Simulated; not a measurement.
# How long does CCSD(T) take for NHSOF?

NHSOF (SMILES [F-].[N-]=[S+]O) has 5 atoms, and is taken here with a charge of −1 and with spin multiplicity 1. A run at the CCSD(T)/def2-SVPD level (101 basis functions) needed 32 s, on 1 thread of an AMD EPYC (Zen 3). Every run below took under a minute.

Neighbour distances: S–O 1.81 Å, N–S 1.47 Å, O–H 0.98 Å. No bond of normal length joins F and NHSO, which come within 1.90 Å. Single points, computed with an electronic-structure code. Each run used 1 thread of an AMD EPYC (Zen 3).

| Method | Basis | Energy (hartree) | Correlation energy (hartree) | HOMO–LUMO gap (eV) | Wall time | Notes |
| --- | --- | --- | --- | --- | --- | --- |
| PBE0 | def2-TZVPD (172 functions) | −628.35212 | – | 5.49 | 13 s | also forces |
| MP2 | def2-TZVPPD (185 functions) | −627.84382 | −0.93987 | – | 14 s | 8 frozen orbitals |
| CCSD(T) | def2-SVPD (101 functions) | −627.28889 | −0.80635 | – | 32 s | 8 frozen orbitals |

No ratio to PBE0/def2-TZVPD is drawn for MP2/def2-TZVPPD or CCSD(T)/def2-SVPD, since the runs differ in settings.

The CCSD(T)/def2-SVPD run was launched with `dft run input.yaml --threads 1 --pin off --max-ram 2610MiB --events-out events.jsonl --progress --plain --runs-dir runs`.

Times are wall-clock times, each measured once on a host shared with other jobs, which makes it rough. The times of the program are those of a development build of December 2026. Unless noted, its times include a search for a lower state from other starts. Results belong to these settings; their convergence is not shown here.
